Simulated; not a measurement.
# The cost of calculations on Hf2H2O5

Hf2H2O5 has 9 atoms, and is taken here as neutral and with spin multiplicity 1. A run at the CCSD(T)/def2-SVP level (144 basis functions) needed 65 s, on 4 threads of an Arm Neoverse V2, building on an earlier run. Every run below took under five minutes.

Neighbour distances include: Hf–Hf 3.02 Å, Hf–O 1.78 to 2.31 Å, O–O 1.52 Å, Hf–H 1.87 Å. Single points, run with an electronic-structure code. Settings: no search from other starts; core potential; started from an earlier run. Each one ran with 4 threads of an Arm Neoverse V2.

| Method | Basis | Energy (hartree) | Correlation energy (hartree) | HOMO–LUMO gap (eV) | Dipole (D) | Wall time | Notes |
| --- | --- | --- | --- | --- | --- | --- | --- |
| PBE-D4 | def2-TZVP (247 functions) | −473.43940 | – | 2.78 | 2.53 | 3.6 s | also forces |
| B97M-V | def2-TZVP (247 functions) | −473.66746 | – | 3.27 | – | 13 s |  |
| r²SCAN-D4 | def2-TZVP (247 functions) | −473.64108 | – | 3.50 | – | 6.5 s |  |
| PBE0-D4 | def2-TZVP (247 functions) | −473.33452 | – | 5.02 | – | 5.5 s |  |
| r²SCANh-D4 | def2-TZVP (247 functions) | −473.57105 | – | 4.31 | – | 8.0 s |  |
| CCSD(T) | def2-SVP (144 functions) | −471.74340 | −1.45139 | – | – | 65 s | 5 frozen orbitals |

No ratio to PBE-D4/def2-TZVP is drawn for the higher levels, since the runs differ in settings.

The CCSD(T)/def2-SVP run was launched with `dft run in.yaml --threads 4 --pin off --events-out ev --progress --plain --max-ram 4787MiB`.

Each time is the wall time of a single run on a host shared with other jobs, which makes it rough. The times of the program are those of a development build of December 2026. Results belong to these settings; their convergence is not shown here.
